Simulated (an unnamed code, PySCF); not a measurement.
# What r²SCAN cost for C5H5F3S

C5H5F3S (SMILES FC(F)=C(F)C1CSC1) has 14 atoms, and is taken here as neutral and with spin multiplicity 1.

Neighbour distances: C–S 1.83 Å, C–F 1.32 to 1.35 Å, C–C 1.33 to 1.54 Å, C–H 1.09 Å. Single points, computed with the unnamed code. Hardware for each run: 4 threads of an Arm Neoverse V1.

| Method | Basis | Energy (hartree) | Wall time | Notes |
| --- | --- | --- | --- | --- |
| r²SCAN-D4 | def2-SVP (155 functions) | −890.43267 | 2.6 s | no search from other starts |
| HF | STO-3G (54 functions) | −877.18999 | 0.24 s |  |

No ratio is drawn from the two times, since the runs differ in settings.

Neighbour distances: C–S 1.83 Å, C–F 1.32 to 1.35 Å, C–C 1.33 to 1.54 Å, C–H 1.09 Å. NMR calculation, computed with PySCF 2.14.0 (with in-house routines). Settings: def2-SVPD (236 functions); density fitting; PBE0. Result: mean C shielding 119.2 ppm, mean H shielding 28.20 ppm, HOMO–LUMO gap 6.04 eV.

The r²SCAN-D4/def2-SVP run was launched with `dft run input.yaml --threads 4 --pin off --max-ram 7830MiB --events-out events.jsonl --progress --plain --runs-dir runs`.

Each time is the wall time of a single run on a host shared with other jobs, which makes it rough. The times of the unnamed code are those of a development build of December 2026. Unless noted, its times include a search for a lower state from other starts. The results hold for the settings shown, and need not be converged.
